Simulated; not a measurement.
# C2H4Zn: results and run times by method

C2H4Zn has 7 atoms, and is taken here as neutral and with spin multiplicity 1. A run at the CCSD(T)/def2-TZVPP level (182 basis functions) took 6.5 s, on 2 threads of an AMD EPYC 9R45 (Zen 5). Every run below took under ten seconds.

Neighbour distances: C–C 1.20 Å, Zn–H 1.55 Å, C–H 1.07 Å. No bond of normal length joins C2H2 and ZnH2, which come within 2.72 Å. Single points, computed with an electronic-structure code. Settings: def2-TZVPP (182 functions). Hardware for each run: 2 threads of an AMD EPYC 9R45 (Zen 5).

| Method | Energy (hartree) | Correlation energy (hartree) | HOMO–LUMO gap (eV) | Wall time | Notes |
| --- | --- | --- | --- | --- | --- |
| PBE-D4 | −1857.55173 | – | – | 0.75 s |  |
| r²SCAN-D4 | −1857.86301 | – | – | 1.4 s |  |
| B3LYP-D4 | −1857.99558 | – | – | 0.95 s |  |
| PBE0-D4 | −1857.57609 | – | 7.32 | 1.1 s |  |
| ωB97M-V | −1857.78875 | – | – | 2.6 s |  |
| CCSD(T) | −1856.63031 | −0.84696 | – | 6.5 s | 11 frozen orbitals |

At the same numerical settings on the same kind of machine, ωB97M-V took about 2.0 times as long as r²SCAN-D4, and CCSD(T) about 4.8 times. No ratio to r²SCAN-D4 is drawn for B3LYP-D4, because of a very short run.

The CCSD(T) run was launched with `dft run in.yaml --threads 2 --pin off --events-out ev --progress --plain --max-ram 4352MiB`.

Times are wall-clock times, each measured once on a host shared with other jobs, which makes it rough. The times of the program are those of a development build of December 2026. Unless noted, its times include a search for a lower state from other starts. The results hold for the settings shown, and need not be converged.
